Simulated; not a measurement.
Timings for C6O6Ru2Te2: PBE and PBE0

C6O6Ru2Te2 has 16 atoms, and is taken here with a charge of +1 and with spin multiplicity 2. A run at the PBE0-D4/def2-SVP level (282 basis functions) needed 46 s, on 4 threads of an Arm Neoverse V1. Every run below took under a minute.

Neighbour distances include: Te–Te 2.74 Å, Ru–Te 2.75 Å, Ru–Ru 2.86 Å, Ru–C 1.88 to 1.90 Å. Single points, run with an electronic-structure code. Settings: def2-SVP (282 functions); unrestricted; no search from other starts; core potential. Each one ran with 4 threads of an Arm Neoverse V1.

Method   Energy (hartree)  Wall time  Notes
PBE-D4   −1404.78506       22 s       started from an earlier run
PBE0-D4  −1404.63502       46 s

No cost ratio is given, since the runs differ in settings.

The PBE0-D4 run was launched with:
    dft run in.yaml --threads 4 --pin off --events-out ev --progress --plain --max-ram 6963MiB

Times are wall-clock times, each measured once on a host shared with other jobs, which makes it rough. The program was a development build of December 2026, and later builds may differ in speed. The results hold for the settings shown, and need not be converged.
